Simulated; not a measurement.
# The cost of calculations on SnGeH4O

SnGeH4O (SMILES [GeH][O][SnH3]) has 7 atoms, and is taken here as neutral and with spin multiplicity 1. A run at the r²SCAN-D4/def2-SVP level (92 basis functions) finished in 1.6 s, on 2 threads of an Intel Xeon Platinum 8259CL (Cascade Lake). Every run below took under ten seconds.

Neighbour distances: Sn–O 1.96 Å, Ge–O 1.74 Å, Sn–H 1.67 Å, Ge–H 1.72 Å. Single points, run with an electronic-structure code. Hardware for each run: 2 threads of an Intel Xeon Platinum 8259CL (Cascade Lake).

| Method | Basis | Energy (hartree) | HOMO–LUMO gap (eV) | Wall time | Notes |
| --- | --- | --- | --- | --- | --- |
| r²SCAN-D4 | def2-SVP (92 functions) | −2368.60807 | 2.75 | 1.6 s | no search from other starts; core potential |
| HF | STO-3G (54 functions) | −8091.18919 | – | 0.71 s |  |

No cost ratio is given, since the runs differ in settings.

The r²SCAN-D4/def2-SVP run was launched with `dft run input.yaml --threads 2 --pin off --max-ram 4350MiB --events-out events.jsonl --progress --plain --runs-dir runs`.

Each time is the wall time of a single run on a shared host, where other jobs can slow it. The times of the program are those of a development build of December 2026. Unless noted, its times include a search for a lower state from other starts. Results belong to these settings; their convergence is not shown here.
